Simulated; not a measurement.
# The cost of calculations on CH3AuF3P

CH3AuF3P has 9 atoms, and is taken here with a charge of −1 and with spin multiplicity 2. A run at the B3LYP-D3(BJ)-ATM/def2-TZVPP level (264 basis functions) needed 2.6 min, on 4 threads of an Arm Neoverse V1.

Neighbour distances: Au–P 2.23 Å, Au–C 2.05 Å, P–F 1.55 Å, C–H 1.09 Å. Single point with forces, run with an electronic-structure code. Settings: def2-TZVPP (264 functions); restricted open-shell; core potential. B3LYP-D3(BJ)-ATM took 2.6 min on 4 threads of an Arm Neoverse V1. Result: energy −816.90952 hartree.

Another geometry was used too. Neighbour distances: Au–P 2.27 Å, Au–C 2.05 Å, P–F 1.58 Å, C–H 1.10 Å. Single point, run with an electronic-structure code. Settings: def2-SVPD (172 functions); unrestricted; no search from other starts; core potential. PBE0 took 14 s on 2 threads of an Intel Xeon Platinum 8259CL (Cascade Lake). Result: energy −815.81908 hartree.

The B3LYP-D3(BJ)-ATM/def2-TZVPP run was launched with `dft run in.yaml --threads 4 --pin off --events-out ev --progress --plain --max-ram 11315MiB`.

Times are wall-clock times, each measured once on a shared host, where other jobs can slow it. The times of the program are those of a development build of December 2026. Unless noted, its times include a search for a lower state from other starts. The results hold for the settings shown, and need not be converged.
